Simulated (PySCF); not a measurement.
# C7H9NO at 3 levels of theory: results, times and hardware

C7H9NO (SMILES C=CC=C(C=C)NC=O) has 18 atoms, and is taken here as neutral and with spin multiplicity 1. An NMR calculation at the PBE0/pcSseg-1 level (198 basis functions) took 44 s in PySCF, on 1 thread of an Arm Neoverse V2. Every run below took under a minute.

Neighbour distances include: C–O 1.20 Å, C–N 1.36 to 1.40 Å, C–C 1.33 to 1.46 Å, N–H 1.01 Å. NMR calculations, computed with PySCF 2.14.0 (with in-house routines). Settings: density fitting. Each one ran with 1 thread of an Arm Neoverse V2.
- HSE06 (pcSseg-0, 99 functions): 20 s; mean C shielding 55.0 ppm, mean H shielding 26.82 ppm, HOMO–LUMO gap 3.89 eV
- PBE0 (pcSseg-1, 198 functions; also field gradients, a triplet excitation and fields on a grid): 44 s; mean C shielding 52.7 ppm, mean H shielding 25.37 ppm, HOMO–LUMO gap 4.55 eV
- mPW1PW91 (cc-pVDZ, 171 functions; also field gradients and a triplet excitation): 30 s; mean C shielding 71.3 ppm, mean H shielding 25.60 ppm, HOMO–LUMO gap 4.58 eV

No ratio to HSE06/pcSseg-0 is drawn for PBE0/pcSseg-1 or mPW1PW91/cc-pVDZ, since the runs differ in settings.

Times are wall-clock times, each measured once on a host shared with other jobs, which makes it rough. The results hold for the settings shown, and need not be converged.
